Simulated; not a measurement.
MgNH2OBr: results and run times by method

MgNH2OBr (SMILES [Br][Mg-]1[NH2+][O]1) has 6 atoms, and is taken here as neutral and with spin multiplicity 1. A run at the CCSD(T)/def2-TZVP level (154 basis functions) took 56 s, on 2 threads of an Arm Neoverse V2. Every run below took under a minute.

Neighbour distances include: Mg–Br 2.35 Å, Mg–O 1.88 Å, Mg–N 2.10 Å, N–O 1.46 Å. Single points, computed with an electronic-structure code. Hardware for each run: 2 threads of an Arm Neoverse V2.

Method   Basis                       Energy (hartree)  Correlation energy (hartree)  HOMO–LUMO gap (eV)  Dipole (D)  Wall time  Notes
PBE0     def2-TZVPD (187 functions)  −2904.99107       –                             6.05                3.36        5.4 s      also forces
CCSD(T)  def2-TZVP (154 functions)   −2903.58903       −0.96517                      –                   –           56 s       12 frozen orbitals

No ratio is drawn from the two times, since the runs differ in settings.

Another geometry was used too. Neighbour distances include: Mg–Br 2.34 Å, Mg–O 1.80 Å, Mg–N 2.62 Å, N–O 1.42 Å. Single point, computed with an electronic-structure code. Settings: def2-SVP (88 functions); no search from other starts. r²SCAN-D4 took 1.4 s on 2 threads of an Arm Neoverse V2. Result: energy −2904.85250 hartree.

The CCSD(T)/def2-TZVP run was launched with:
    dft run input.yaml --threads 2 --pin off --max-ram 4350MiB --events-out events.jsonl --progress --plain --runs-dir runs

Times are wall-clock times, each measured once on a host shared with other jobs, which makes it rough. The times of the program are those of a development build of December 2026. Unless noted, its times include a search for a lower state from other starts. Results belong to these settings; their convergence is not shown here.
